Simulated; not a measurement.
# Hf31CuO64 at 3 levels of theory: results, times and hardware

The system is a supercell of composition Hf31CuO64 with a charge of −1 per cell. A run at the HSE06 level (96 atoms, 1×1×1 k mesh) needed 84 s, on one NVIDIA H100 GPU and 4 threads of an AMD EPYC 7R13 (Zen 3), building on an earlier run.

Cell: 96 atoms, edges of 10.323, 10.425 and 10.705 Å, angles of 90°, 99.7° and 90°, 11.83 Å³ per atom. Single points with forces, run with an electronic-structure code. Settings: a 1×1×1 k mesh; spin-polarised; total moment held. Each run used one NVIDIA H100 GPU and 4 threads of an AMD EPYC 7R13 (Zen 3).

| Method | Basis | Gap (eV) | Largest force (eV/Å) | Net moment (μB) | Wall time | Notes |
| --- | --- | --- | --- | --- | --- | --- |
| PBE | PAW (an earlier set), 420 eV | 0.73 | 0.020 | 2.00 | 5.7 s | started from an earlier run |
| r²SCAN | PAW (an earlier set), 500 eV | 1.06 | 0.242 | 2.00 | 10 s |  |
| HSE06 | PAW (an earlier set), 420 eV | 2.13 | 0.428 | 2.00 | 84 s | started from an earlier run; also populations, field gradients and analysis of states |

No ratio to PBE is drawn for r²SCAN or HSE06, since the runs differ in settings. From PBE to HSE06 the gap goes from 0.73 to 2.13 eV.

Times are wall-clock times, each measured once on a host shared with other jobs, which makes it rough. Other jobs may have used the GPU too. The times of the program are those of a development build of December 2026. With spin, its times can include a search for a lower state. Gaps lie between the cell's highest filled and lowest empty level on the k mesh. Results belong to these settings; their convergence is not shown here.
